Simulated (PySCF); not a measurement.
# What CAM-B3LYP and PBE0 cost for CH4BrClO

CH4BrClO (SMILES CO.ClBr) has 8 atoms, and is taken here as neutral and with spin multiplicity 1. An NMR calculation at the PBE0/pcSseg-2 level (234 basis functions) finished in 48 s in PySCF, on 1 thread of an Arm Neoverse V1.

Neighbour distances: Br–Cl 2.19 Å, C–O 1.41 Å, O–H 0.96 Å, C–H 1.10 Å. No bond of normal length joins BrCl and CH4O, which come within 2.59 Å. TDDFT calculation with polarisability, run with PySCF 2.14.0 (with in-house routines). Settings: def2-SVPD (143 functions); density fitting. CAM-B3LYP (6 singlets and 2 triplets) took 18 s on 1 thread of an Arm Neoverse V1. Result: lowest singlet excitation 3.17 eV, HOMO–LUMO gap 7.35 eV.

The geometry is the same as above. NMR calculation with field gradients, run with PySCF 2.14.0 (with in-house routines). Settings: pcSseg-2 (234 functions); density fitting. PBE0 took 48 s on 1 thread of an Arm Neoverse V1. Result: mean C shielding 129.4 ppm, mean H shielding 28.64 ppm, HOMO–LUMO gap 5.02 eV.

Each time is the wall time of a single run on a host shared with other jobs, which makes it rough. Results belong to these settings; their convergence is not shown here.
